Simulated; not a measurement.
# The cost of calculations on CH6GeOS

CH6GeOS (SMILES C.[H][S+]=[Ge-][OH]) has 10 atoms, and is taken here as neutral and with spin multiplicity 1. A run at the r²SCAN-D4/def2-SVP level (108 basis functions) took 2.2 s, on 2 threads of an Arm Neoverse V1. Every run below took under ten seconds.

Neighbour distances include: Ge–S 2.26 Å, Ge–O 1.80 Å, S–H 1.32 Å, O–H 0.95 Å. No bond of normal length joins CH4 and GeH2SO, which come within 3.18 Å. Single points, computed with an electronic-structure code. Each run used 2 threads of an Arm Neoverse V1.

| Method | Basis | Energy (hartree) | Wall time | Notes |
| --- | --- | --- | --- | --- |
| r²SCAN-D4 | def2-SVP (108 functions) | −2591.60994 | 2.2 s | no search from other starts |
| HF | STO-3G (43 functions) | −2559.65544 | 0.22 s |  |

No ratio is drawn from the two times, since the runs differ in settings.

The r²SCAN-D4/def2-SVP run was launched with `dft run input.yaml --threads 2 --pin off --max-ram 4350MiB --events-out events.jsonl --progress --plain --runs-dir runs`.

Times are wall-clock times, each measured once on a shared host, where other jobs can slow it. The program was a development build of December 2026, and later builds may differ in speed. Unless noted, its times include a search for a lower state from other starts. The results hold for the settings shown, and need not be converged.
